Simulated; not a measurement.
# How long does B2GP-PLYP take for CH6GeO3?

CH6GeO3 (SMILES C[O][GeH]([OH])[OH]) has 11 atoms, and is taken here as neutral and with spin multiplicity 3, which need not be its ground state. A run at the B2GP-PLYP/ANO-RCC-VTZP level (247 basis functions) took 2.1 min, on 4 threads of an Arm Neoverse V1. Every run below took under five minutes.

Neighbour distances include: Ge–O 1.72 to 1.76 Å, C–O 1.41 Å, Ge–H 1.49 Å, O–H 0.96 Å. Single point, computed with an electronic-structure code. Settings: def2-SVP (118 functions); unrestricted; no search from other starts. r²SCAN-D4 took 3.3 s on 2 threads of an Intel Xeon 6975P-C (Granite Rapids). Result: energy −2343.57519 hartree.

Another geometry was used too. Neighbour distances include: Ge–O 1.62 to 1.79 Å, C–O 1.17 Å, Ge–H 1.63 Å, O–H 0.94 to 1.06 Å. The geometry need not be a minimum. Single point with forces, computed with an electronic-structure code. Settings: ANO-RCC-VTZP (247 functions); unrestricted. B2GP-PLYP (13 frozen orbitals) took 2.1 min on 4 threads of an Arm Neoverse V1. Result: energy −2365.58639 hartree.

The B2GP-PLYP/ANO-RCC-VTZP run was launched with `dft run in.yaml --threads 4 --pin off --events-out ev --progress --plain --max-ram 10444MiB`.

Times are wall-clock times, each measured once on a shared host, where other jobs can slow it. The program was a development build of December 2026, and later builds may differ in speed. Unless noted, its times include a search for a lower state from other starts. The results hold for the settings shown, and need not be converged.
